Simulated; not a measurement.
# What HF and r²SCAN cost for MgGeNH2Br

MgGeNH2Br has 6 atoms, and is taken here as neutral and with spin multiplicity 1. A run at the r²SCAN-D4/def2-SVP level (106 basis functions) needed 1.9 s, on 2 threads of an Arm Neoverse V2.

Neighbour distances include: Mg–Br 2.33 Å, Mg–Ge 2.87 Å, Ge–N 1.65 Å, Mg–N 2.27 Å. Single points, computed with an electronic-structure code. Hardware for each run: 2 threads of an Arm Neoverse V2.
- r²SCAN-D4 (def2-SVP, 106 functions; no search from other starts): 1.9 s; energy −4906.49407 hartree
- HF (STO-3G, 52 functions): 0.26 s; energy −4848.49205 hartree

No ratio is drawn from the two times, since the runs differ in settings.

The r²SCAN-D4/def2-SVP run was launched with `dft run input.yaml --threads 2 --pin off --max-ram 4350MiB --events-out events.jsonl --progress --plain --runs-dir runs`.

Each time is the wall time of a single run on a shared host, where other jobs can slow it. The program was a development build of December 2026, and later builds may differ in speed. Unless noted, its times include a search for a lower state from other starts. The results hold for the settings shown, and need not be converged.
